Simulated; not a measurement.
# What r²SCAN and HSE06 cost for Ga10As5P5

The system is an interface cell of composition Ga10As5P5. A run at the HSE06 level (20 atoms, 4×4×1 k mesh) finished in 31 s, on one NVIDIA H100 GPU and 4 threads of an AMD EPYC 7R13 (Zen 3). Every run below took under a minute.

Cell: 20 atoms, edges of 4.002, 4.002 and 27.203 Å, angles of 90°. Single points with forces, populations and analysis of states, run with an electronic-structure code. Settings: a 4×4×1 k mesh; no spin polarisation. Each one ran with one NVIDIA H100 GPU and 4 threads of an AMD EPYC 7R13 (Zen 3).
- r²SCAN (plane waves to 500 eV with PAW; also fields on a grid): 5.6 s; gap 1.20 eV, largest force 0.028 eV/Å
- HSE06 (plane waves to 420 eV with PAW): 31 s; gap 1.62 eV, largest force 0.021 eV/Å

No ratio is drawn from the two times, since the runs differ in settings.

The HSE06 run was launched with `dft run in.yaml --threads 4 --pin off --max-ram 42750MiB --runs-dir r --events-out ev --progress --plain --backend cuda --devices 0, --max-vram 37GiB`.

Times are wall-clock times, each measured once on a host shared with other jobs, which makes it rough. Other jobs may have used the GPU too. The program was a development build of December 2026, and later builds may differ in speed. Gaps lie between the cell's highest filled and lowest empty level on the k mesh. The results hold for the settings shown, and need not be converged.
